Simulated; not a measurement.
# C3H9InO: results and run times by method

C3H9InO has 14 atoms, and is taken here with a charge of −1 and with spin multiplicity 2. A run at the PBE-QIDH/def2-mTZVP level (144 basis functions) took 37 s, on 2 threads of an AMD EPYC 7R13 (Zen 3). Every run below took under a minute.

Neighbour distances include: In–O 2.00 Å, In–C 2.14 Å, C–O 1.40 Å, C–C 1.52 Å. Single point with forces, computed with an electronic-structure code. Settings: def2-mTZVPP (162 functions); unrestricted; core potential. SVWN5 took 4.0 s on 2 threads of an AMD EPYC 7R13 (Zen 3). Result: energy −383.15463 hartree.

Another geometry was used too. Neighbour distances include: In–O 2.10 Å, In–C 2.24 Å, C–O 1.15 Å, C–C 1.88 Å. The geometry need not be a minimum. Single point with forces, computed with an electronic-structure code. Settings: def2-mTZVP (144 functions); unrestricted; core potential. PBE-QIDH (8 frozen orbitals) took 37 s on 2 threads of an AMD EPYC 7R13 (Zen 3). Result: energy −383.96455 hartree.

The PBE-QIDH/def2-mTZVP run was launched with `dft run in.yaml --threads 2 --pin off --events-out ev --progress --plain --max-ram 22528MiB --backend cpu`.

Times are wall-clock times, each measured once on a host shared with other jobs, which makes it rough. The program was a development build of December 2026, and later builds may differ in speed. Unless noted, its times include a search for a lower state from other starts. The results hold for the settings shown, and need not be converged.
